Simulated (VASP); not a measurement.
# Timings for BeZn2O3: PBE and r²SCAN

The system is a crystal of composition BeZn2O3. A run at the r²SCAN level (12 atoms, 12×12×2 k mesh) took 27 min in VASP, with 1 MPI rank on an AMD EPYC (Zen 5).

Cell: 12 atoms, space group P6_3mc, edges of 3.075, 3.075 and 15.397 Å, angles of 90°, 90° and 120°, 10.51 Å³ per atom. Single points with forces, stress and fields on a grid, run with VASP 6.6.1. Settings: a 12×12×2 k mesh; no spin polarisation.

| Method | Basis | Gap (eV) | Pressure (GPa) | Largest force (eV/Å) | Wall time | Hardware |
| --- | --- | --- | --- | --- | --- | --- |
| PBE | PAW (Be, O, Zn), 600 eV | 1.55 | 0.7 | 0.063 | 5.9 min | 1 MPI rank, Intel Xeon |
| r²SCAN | PAW (Be, O, Zn), 660 eV | 2.03 | −5.1 | 0.168 | 27 min | 1 MPI rank, AMD EPYC (Zen 5) |

No cost ratio is given, since the runs differ in hardware and settings. The time of r²SCAN includes a first step with PBE, which took 6.5 min.

Each step of the r²SCAN run was launched with `mpirun -np 1 vasp_std > vasp.out`.

Each time is the wall time of a single run on a shared host, where other jobs can slow it. Gaps are read on the k mesh, which can miss the band edges. Results belong to these settings; their convergence is not shown here.
